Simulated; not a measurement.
# What PBE and MP2 cost for GeSe6

GeSe6 has 7 atoms, and is taken here as neutral and with spin multiplicity 1. A run at the MP2/def2-SVP level (224 basis functions) finished in 17 s, on 4 threads of an Arm Neoverse V1, building on an earlier run. Every run below took under a minute.

Neighbour distances: Se–Se 2.33 to 2.36 Å, Ge–Se 2.43 to 2.81 Å. Single points, run with an electronic-structure code. Settings: no search from other starts; started from an earlier run. Each one ran with 4 threads of an Arm Neoverse V1.
- PBE-D4 (def2-TZVP, 336 functions; also forces): 11 s; energy −16484.07007 hartree, HOMO–LUMO gap 1.81 eV, dipole 0.88 D
- r²SCAN-D4 (def2-TZVP, 336 functions): 19 s; energy −16486.42640 hartree, HOMO–LUMO gap 2.08 eV
- B3LYP-D4 (def2-TZVP, 336 functions): 26 s; energy −16486.77047 hartree, HOMO–LUMO gap 3.09 eV
- LC-ωPBE (def2-TZVP, 336 functions): 17 s; energy −16484.17850 hartree, HOMO–LUMO gap 7.80 eV
- PBE0-D4 (def2-TZVP, 336 functions): 35 s; energy −16484.55213 hartree, HOMO–LUMO gap 3.46 eV
- MP2 (def2-SVP, 224 functions; 63 frozen orbitals): 17 s; energy −16474.09236 hartree, correlation energy −1.61036 hartree

No ratio to PBE-D4/def2-TZVP is drawn for the higher levels, since the runs differ in settings.

The MP2/def2-SVP run was launched with `dft run in.yaml --threads 4 --pin off --events-out ev --progress --plain --max-ram 4787MiB`.

Each time is the wall time of a single run on a host shared with other jobs, which makes it rough. The program was a development build of December 2026, and later builds may differ in speed. The results hold for the settings shown, and need not be converged.
